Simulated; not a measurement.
# How long does PBE0 take for Cr3N3?

Cr3N3 has 6 atoms, and is taken here with a charge of +1 and with spin multiplicity 3, which need not be its ground state. A run at the PBE0-D4/def2-TZVP level (228 basis functions) needed 43 s, on 4 threads of an Intel Xeon Platinum 8581C (Emerald Rapids). Every run below took under a minute.

Neighbour distances: Cr–Cr 2.57 to 2.69 Å, Cr–N 1.71 to 2.16 Å, N–N 1.20 Å. Single points, run with an electronic-structure code. Settings: def2-TZVP (228 functions); unrestricted; no search from other starts. Hardware for each run: 4 threads of an Intel Xeon Platinum 8581C (Emerald Rapids).

| Method | Energy (hartree) | Wall time | Notes |
| --- | --- | --- | --- |
| PBE-D4 | −3296.63958 | 14 s | started from an earlier run |
| r²SCAN-D4 | −3297.31454 | 30 s | started from an earlier run |
| PBE0-D4 | −3296.59855 | 43 s |  |

No ratio to PBE-D4 is drawn for r²SCAN-D4 or PBE0-D4, because of different settings or a start from an earlier run. ⟨S²⟩ of the unrestricted determinant reaches 6.83, against 2.00 for a pure spin state.

The PBE0-D4 run was launched with `dft run in.yaml --threads 4 --pin off --events-out ev --progress --plain --max-ram 4787MiB`.

Times are wall-clock times, each measured once on a host shared with other jobs, which makes it rough. The program was a development build of December 2026, and later builds may differ in speed. Results belong to these settings; their convergence is not shown here.
